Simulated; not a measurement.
# Timings for C2H4BNa: HF and r²SCAN

C2H4BNa has 8 atoms, and is taken here as neutral and with spin multiplicity 1. A run at the r²SCAN-D4/def2-SVP level (77 basis functions) needed 2.5 s, on 1 thread of an Arm Neoverse V1.

Neighbour distances include: Na–C 2.25 to 2.90 Å, Na–B 2.96 Å, C–C 1.36 Å, B–C 1.51 Å. Single points, computed with an electronic-structure code. Each run used 1 thread of an Arm Neoverse V1.
- r²SCAN-D4 (def2-SVP, 77 functions; no search from other starts): 2.5 s; energy −265.44869 hartree
- HF (STO-3G, 28 functions): 0.14 s; energy −261.27259 hartree

No ratio is drawn from the two times, since the runs differ in settings.

The r²SCAN-D4/def2-SVP run was launched with `dft run input.yaml --threads 1 --pin off --max-ram 2610MiB --events-out events.jsonl --progress --plain --runs-dir runs`.

Times are wall-clock times, each measured once on a host shared with other jobs, which makes it rough. The program was a development build of December 2026, and later builds may differ in speed. Unless noted, its times include a search for a lower state from other starts. Results belong to these settings; their convergence is not shown here.
